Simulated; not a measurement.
# The cost of calculations on C2H5AlO

C2H5AlO has 9 atoms, and is taken here as neutral and with spin multiplicity 1. A run at the r²SCAN-D4/def2-SVP level (85 basis functions) finished in 1.0 s, on 2 threads of an Arm Neoverse V2.

Neighbour distances: Al–O 1.57 Å, C–C 1.33 Å, Al–H 1.53 Å, C–H 1.08 Å. No bond of normal length joins C2H4 and AlHO, which come within 2.64 Å. Single points, computed with an electronic-structure code. Each run used 2 threads of an Arm Neoverse V2.
- r²SCAN-D4 (def2-SVP, 85 functions; no search from other starts): 1.0 s; energy −396.50512 hartree
- HF (STO-3G, 29 functions): 0.10 s; energy −390.40961 hartree

No cost ratio is given, since the runs differ in settings.

The r²SCAN-D4/def2-SVP run was launched with `dft run input.yaml --threads 2 --pin off --max-ram 4350MiB --events-out events.jsonl --progress --plain --runs-dir runs`.

Each time is the wall time of a single run on a shared host, where other jobs can slow it. The times of the program are those of a development build of December 2026. Unless noted, its times include a search for a lower state from other starts. Results belong to these settings; their convergence is not shown here.
